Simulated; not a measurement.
Timings for CH2F4: PBE, CCSD(T) and more

CH2F4 (SMILES F.FC(F)F) has 7 atoms, and is taken here as neutral and with spin multiplicity 1. A run at the CCSD(T)/def2-TZVPPD level (231 basis functions) took 2.6 min, on 4 threads of an Arm Neoverse V1. Every run below took under five minutes.

Neighbour distances: C–F 1.32 to 1.35 Å, F–H 0.92 Å, C–H 1.09 Å. No bond of normal length joins HF and CHF3, which come within 1.95 Å. Single points, run with an electronic-structure code. Each one ran with 4 threads of an Arm Neoverse V1.

Method     Basis                        Energy (hartree)  Correlation energy (hartree)  Wall time  Notes
PBE-D4     def2-TZVPPD (231 functions)  −438.47097        –                             1.4 s
revPBE-D4  def2-TZVPPD (231 functions)  −438.75421        –                             1.4 s
B97M-V     def2-TZVPPD (231 functions)  −438.74247        –                             6.5 s
r²SCAN-D4  def2-TZVPPD (231 functions)  −438.70592        –                             3.0 s
HF         STO-3G (27 functions)        −430.66820        –                             0.10 s
B3LYP-D4   def2-TZVPPD (231 functions)  −438.89789        –                             2.0 s
HSE06-D4   def2-TZVPPD (231 functions)  −438.45151        –                             2.0 s
ωB97M-V    def2-TZVPPD (231 functions)  −438.77920        –                             5.5 s
B2PLYP     def2-TZVPPD (231 functions)  −438.65171        –                             4.0 s      5 frozen orbitals
MP2        def2-QZVPPD (393 functions)  −438.30344        −1.29088                      12 s       5 frozen orbitals
CCSD(T)    def2-TZVPPD (231 functions)  −438.22683        −1.23196                      2.6 min    5 frozen orbitals

On like hardware and at like settings, ωB97M-V/def2-TZVPPD took about 3.8 times as long as PBE-D4/def2-TZVPPD, B2PLYP/def2-TZVPPD about 2.8 times and CCSD(T)/def2-TZVPPD about 110 times. No ratio to PBE-D4/def2-TZVPPD is drawn for MP2/def2-QZVPPD, since the runs differ in settings.

The CCSD(T)/def2-TZVPPD run was launched with:
    dft run in.yaml --threads 4 --pin off --events-out ev --progress --plain --max-ram 9574MiB

Times are wall-clock times, each measured once on a shared host, where other jobs can slow it. The program was a development build of December 2026, and later builds may differ in speed. Unless noted, its times include a search for a lower state from other starts. The results hold for the settings shown, and need not be converged.
